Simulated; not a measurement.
# Timings for CH9N4Ta: PBE, CCSD(T) and more

CH9N4Ta (SMILES C[N]=[Ta]([NH2])([NH2])[NH2]) has 15 atoms, and is taken here as neutral and with spin multiplicity 1. A run at the CCSD(T)/def2-TZVPP level (337 basis functions) took 21 s, on one NVIDIA H100 GPU and 2 threads of an AMD EPYC 7R13 (Zen 3). Every run below took under a minute.

Neighbour distances: Ta–N 1.77 to 2.00 Å, C–N 1.42 Å, N–H 1.01 Å, C–H 1.10 Å. Single points, run with an electronic-structure code. Settings: core potential. Hardware for each run: one NVIDIA H100 GPU and 2 threads of an AMD EPYC 7R13 (Zen 3).

| Method | Basis | Energy (hartree) | Correlation energy (hartree) | HOMO–LUMO gap (eV) | Dipole (D) | Wall time | Notes |
| --- | --- | --- | --- | --- | --- | --- | --- |
| PBE-D4 | def2-TZVPP (337 functions) | −319.54387 | – | 4.85 | 1.30 | 12 s | also forces |
| r²SCAN-D4 | def2-TZVPP (337 functions) | −319.70599 | – | 5.45 | 1.39 | 11 s | also forces |
| B3LYP-D4 | def2-TZVPP (337 functions) | −319.86605 | – | 6.28 | 1.40 | 12 s | also forces |
| PBE0-D4 | def2-TZVPP (337 functions) | −319.50695 | – | 6.81 | – | 12 s |  |
| ωB97X-V | def2-TZVPP (337 functions) | −319.69811 | – | 10.82 | – | 11 s |  |
| B2PLYP | def2-TZVPP (337 functions) | −319.50058 | – | – | – | 11 s | 5 frozen orbitals |
| MP2 | def2-QZVPP (636 functions) | −319.13747 | −1.58005 | – | – | 12 s | 5 frozen orbitals |
| CCSD(T) | def2-TZVPP (337 functions) | −319.07635 | −1.53272 | – | – | 21 s | 5 frozen orbitals |

No ratio to PBE-D4/def2-TZVPP is drawn for the higher levels, because of different settings or a GPU on a shared host.

Another geometry was used too. Neighbour distances: Ta–N 1.78 to 2.02 Å, C–N 1.42 Å, N–H 1.01 Å, C–H 1.10 Å. Single points, computed with an electronic-structure code. Settings: def2-TZVPP (337 functions); core potential. Each one ran with 4 threads of an Arm Neoverse V2.

| Method | Energy (hartree) | Correlation energy (hartree) | HOMO–LUMO gap (eV) | Wall time | Notes |
| --- | --- | --- | --- | --- | --- |
| BLYP-D4 | −319.73688 | – | 4.27 | 4.4 s |  |
| RPA@PBE | −319.69462 | −2.23647 | – | 22 s | 5 frozen orbitals |

On like hardware and at like settings, RPA@PBE took about 5.0 times as long as BLYP-D4.

The CCSD(T)/def2-TZVPP run was launched with `dft run in.yaml --threads 2 --pin off --events-out ev --progress --plain --max-ram 32768MiB --backend cuda --devices 0, --max-vram 18GiB`.

Times are wall-clock times, each measured once on a host shared with other jobs, which makes it rough. Other jobs may have used the GPU too. The times of the program are those of a development build of December 2026. Unless noted, its times include a search for a lower state from other starts. The results hold for the settings shown, and need not be converged.
